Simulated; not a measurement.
# The cost of calculations on C2H6AlClSi

C2H6AlClSi has 11 atoms, and is taken here with a charge of +1 and with spin multiplicity 2. A run at the r²SCAN-D3(BJ)/aug-pcseg-2 level (380 basis functions) finished in 12 s, on 4 threads of an Intel Xeon 6975P-C (Granite Rapids). Every run below took under a minute.

Neighbour distances include: Al–Cl 2.10 Å, Al–Si 2.41 Å, Si–C 1.92 Å, Al–C 1.97 Å. Single point, run with an electronic-structure code. Settings: cc-pVDZ (112 functions); unrestricted. HSE06 took 2.5 s on 4 threads of an Intel Xeon 6975P-C (Granite Rapids). Result: energy −1071.16215 hartree.

Another geometry was used too. Neighbour distances include: Al–Cl 1.86 Å, Al–Si 2.42 Å, Si–C 2.13 Å, Al–C 2.13 Å. No bond of normal length joins C2H5AlClSi and H, which come within 1.49 Å. The geometry need not be a minimum. Single point, computed with an electronic-structure code. Settings: aug-pcseg-2 (380 functions); unrestricted. r²SCAN-D3(BJ) took 12 s on 4 threads of an Intel Xeon 6975P-C (Granite Rapids). Result: energy −1071.46115 hartree.

The r²SCAN-D3(BJ)/aug-pcseg-2 run was launched with `dft run in.yaml --threads 4 --pin off --events-out ev --progress --plain --max-ram 10444MiB`.

Times are wall-clock times, each measured once on a host shared with other jobs, which makes it rough. The times of the program are those of a development build of December 2026. Unless noted, its times include a search for a lower state from other starts. Results belong to these settings; their convergence is not shown here.
